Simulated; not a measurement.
# What PBE and PBE0 cost for ZnHOCl2

ZnHOCl2 has 5 atoms, and is taken here as neutral and with spin multiplicity 2. A geometry optimisation at the PBE0-D4/def2-SVP level (86 basis functions) took 3.5 min, on 2 threads of an Intel Xeon 6975P-C (Granite Rapids).

Neighbour distances at the start: Zn–Cl 2.09 to 2.20 Å, O–H 0.98 Å. No bond of normal length joins ZnCl2 and HO, which come within 2.59 Å. Geometry optimisation, run with an electronic-structure code. Settings: def2-SVP (86 functions); unrestricted. PBE0-D4 took 3.5 min on 2 threads of an Intel Xeon 6975P-C (Granite Rapids). Result: energy −2774.43227 hartree, dipole 2.63 D.

Neighbour distances at the start: Zn–Cl 2.10 to 2.20 Å, O–H 0.99 Å. No bond of normal length joins ZnCl2 and HO, which come within 2.78 Å. Geometry optimisation, run with an electronic-structure code. Settings: def2-SVP (86 functions); unrestricted. PBE-D4 took 91 s on 2 threads of an Intel Xeon 6975P-C (Granite Rapids). Result: energy −2774.33269 hartree, dipole 2.38 D.

The PBE0-D4 run was launched with `dft run input.yaml --threads 2 --pin off --max-ram 3072MiB --backend cpu --events-out ev --progress --plain --runs-dir out`.

Times are wall-clock times, each measured once on a host shared with other jobs, which makes it rough. The times of the program are those of a development build of December 2026. Unless noted, its times include a search for a lower state from other starts. Results belong to these settings; their convergence is not shown here.
